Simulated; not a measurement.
# The cost of calculations on GeSiH3OF3

GeSiH3OF3 (SMILES O[Si](F)(F)[GeH2][F]) has 9 atoms, and is taken here as neutral and with spin multiplicity 1. A run at the r²SCAN-D4/def2-SVP level (121 basis functions) needed 1.2 s, on 2 threads of an Intel Xeon 6975P-C (Granite Rapids). Every run below took under ten seconds.

Neighbour distances include: Ge–Si 2.31 Å, Ge–F 1.75 Å, Si–F 1.60 Å, Si–O 1.60 Å. Single points, computed with an electronic-structure code. Hardware for each run: 2 threads of an Intel Xeon 6975P-C (Granite Rapids).

| Method | Basis | Energy (hartree) | HOMO–LUMO gap (eV) | Wall time | Notes |
| --- | --- | --- | --- | --- | --- |
| r²SCAN-D4 | def2-SVP (121 functions) | −2742.41346 | 6.48 | 1.2 s | no search from other starts |
| HF | STO-3G (50 functions) | −2707.14723 | – | 0.22 s |  |

No ratio is drawn from the two times, since the runs differ in settings.

The r²SCAN-D4/def2-SVP run was launched with `dft run input.yaml --threads 2 --pin off --max-ram 5220MiB --events-out events.jsonl --progress --plain --runs-dir runs`.

Each time is the wall time of a single run on a host shared with other jobs, which makes it rough. The times of the program are those of a development build of December 2026. Unless noted, its times include a search for a lower state from other starts. The results hold for the settings shown, and need not be converged.
